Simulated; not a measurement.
Timings for K2NbF7: PBE and r²SCAN

The system is a periodic cell of composition K2NbF7. A run at the r²SCAN level (40 atoms, 4×2×3 k mesh) finished in 2.1 min, on 4 threads of an Arm Neoverse V1. Every run below took under ten minutes.

Starting cell: 40 atoms, space group P2_1/c, edges of 5.923, 12.918 and 8.708 Å, angles of 90°, 89.8° and 90°, 16.66 Å³ per atom. Relaxation of cell and atoms, run with an electronic-structure code. Settings: plane waves to 420 eV with PAW; a 4×2×4 k mesh; no spin polarisation. PBE took 5.9 min on 4 threads of an Intel Xeon at 2.5 GHz (Skylake/Cascade Lake). Result: relaxed volume 16.78 Å³/atom, gap 4.83 eV.

Another cell: 40 atoms, space group P2_1/c, edges of 5.850, 12.670 and 8.500 Å, angles of 90°, 15.75 Å³ per atom. Single point with forces, stress, populations, fields on a grid and field gradients, run with an electronic-structure code. Settings: plane waves to 500 eV with PAW; a 4×2×3 k mesh; no spin polarisation. r²SCAN took 2.1 min on 4 threads of an Arm Neoverse V1. Result: gap 5.34 eV, pressure −1.5 GPa, largest force 0.279 eV/Å.

The r²SCAN run was launched with:
    dft run input.yaml --threads 4 --pin off --max-ram 8192MiB --backend cpu --events-out ev --progress --plain --runs-dir out

Times are wall-clock times, each measured once on a host shared with other jobs, which makes it rough. The program was a development build of December 2026, and later builds may differ in speed. Gaps are read on the k mesh, which can miss the band edges. Results belong to these settings; their convergence is not shown here.
